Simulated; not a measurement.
# The cost of calculations on Ba8Zr8O23Br

The system is a supercell of composition Ba8Zr8O23Br with a charge of +1 per cell. A run at the HSE06 level (40 atoms, 1×1×1 shifted k mesh) took 22 s, on one NVIDIA H100 GPU and 2 threads of an AMD EPYC 7R13 (Zen 3).

Cell: 40 atoms, edges of 8.362 Å, angles of 90°, 14.62 Å³ per atom. Single point with forces, populations and analysis of states, run with an electronic-structure code. Settings: plane waves to 420 eV with PAW; a 1×1×1 shifted k mesh; no spin polarisation; symmetry off. HSE06 took 22 s on one NVIDIA H100 GPU and 2 threads of an AMD EPYC 7R13 (Zen 3). Result: gap 5.43 eV, largest force 0.337 eV/Å.

Starting cell: 40 atoms, edges of 8.362 Å, angles of 90°, 14.62 Å³ per atom. Its atoms' positions may differ from those above. Relaxation of the atoms, computed with an electronic-structure code. Further output: populations. Settings: plane waves to 420 eV with PAW; a 1×1×1 shifted k mesh; no spin polarisation; symmetry off. PBEsol took 20 s on one NVIDIA H100 GPU and 2 threads of an AMD EPYC 7R13 (Zen 3). Result: gap 3.85 eV.

The HSE06 run was launched with `dft run in.yaml --threads 2 --pin off --max-ram 20900MiB --runs-dir r --events-out ev --progress --plain --backend cuda --devices 0, --max-vram 18GiB`.

Times are wall-clock times, each measured once on a shared host, where other jobs can slow it. Other jobs may have used the GPU too. The times of the program are those of a development build of December 2026. Gaps lie between the cell's highest filled and lowest empty level on the k mesh. The 1×1×1 mesh is coarse, and a denser one would cost more. Results belong to these settings; their convergence is not shown here.
